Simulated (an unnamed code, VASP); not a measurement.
# Mg64Si31Se at 2 levels of theory: results, times and hardware

The system is a supercell of composition Mg64Si31Se. A run at the HSE06 level (96 atoms, 1×1×1 shifted k mesh) finished in 38 s in the unnamed code, on one NVIDIA GB200 GPU and 8 threads of an Arm Neoverse V2.

Cell: 96 atoms, edges of 12.649 Å, angles of 90°, 21.08 Å³ per atom. Single point with forces, populations and analysis of states, computed with the unnamed code. Settings: plane waves to 420 eV with PAW; a 1×1×1 shifted k mesh; no spin polarisation; symmetry off. HSE06 took 38 s on one NVIDIA GB200 GPU and 8 threads of an Arm Neoverse V2. Result: largest force 0.048 eV/Å.

At one k point in this cell, the results of HSE06 may be off.

The cell is the same as above. Single point with forces, stress and fields on a grid, computed with VASP 6.6.1. Settings: plane waves to 520 eV with PAW (Mg, Se, Si); a 1×1×1 shifted k mesh; no spin polarisation; symmetry off; PBEsol with 1 MPI rank on an Intel Xeon Platinum 8481C (Sapphire Rapids). Result: gap 0.14 eV, pressure 0.1 GPa, largest force 0.081 eV/Å.

The HSE06 run was launched with `dft run in.yaml --threads 8 --pin off --max-ram 118750MiB --runs-dir r --events-out ev --progress --plain --backend cuda --devices 0, --max-vram 170GiB`.

Times are wall-clock times, each measured once on a shared host, where other jobs can slow it. Other jobs may have used the GPU too. The unnamed code was a development build of December 2026, and later builds may differ in speed. Gaps lie between the cell's highest filled and lowest empty level on the k mesh. The results hold for the settings shown, and need not be converged.
